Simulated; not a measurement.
The cost of calculations on C4H6N2Si

C4H6N2Si (SMILES N#CC[SiH2]CC#N) has 13 atoms, and is taken here as neutral and with spin multiplicity 1. A run at the CCSD(T)/def2-SVP level (132 basis functions) took 9.6 s, on 2 threads of an Intel Xeon 6975P-C (Granite Rapids). Every run below took under ten seconds.

Neighbour distances include: Si–C 1.91 Å, C–N 1.16 Å, C–C 1.45 Å, Si–H 1.49 Å. Single points, computed with an electronic-structure code. Hardware for each run: 2 threads of an Intel Xeon 6975P-C (Granite Rapids).

Method   Basis                       Energy (hartree)  Correlation energy (hartree)  Wall time  Notes
MP2      def2-TZVPP (312 functions)  −554.04211        −1.13654                      7.8 s      11 frozen orbitals
CCSD(T)  def2-SVP (132 functions)    −553.51875        −1.01949                      9.6 s      11 frozen orbitals

No ratio is drawn from the two times, since the runs differ in settings.

Another geometry was used too. Neighbour distances include: Si–C 1.92 Å, C–N 1.14 Å, C–C 1.43 Å, Si–H 1.46 Å. Single point, run with an electronic-structure code. Settings: def2-SVP (132 functions); no search from other starts. r²SCAN-D4 took 1.4 s on 2 threads of an Intel Xeon 6975P-C (Granite Rapids). Result: energy −554.53288 hartree, HOMO–LUMO gap 7.45 eV.

The CCSD(T)/def2-SVP run was launched with:
    dft run input.yaml --threads 2 --pin off --max-ram 5220MiB --events-out events.jsonl --progress --plain --runs-dir runs

Each time is the wall time of a single run on a host shared with other jobs, which makes it rough. The times of the program are those of a development build of December 2026. Unless noted, its times include a search for a lower state from other starts. The results hold for the settings shown, and need not be converged.
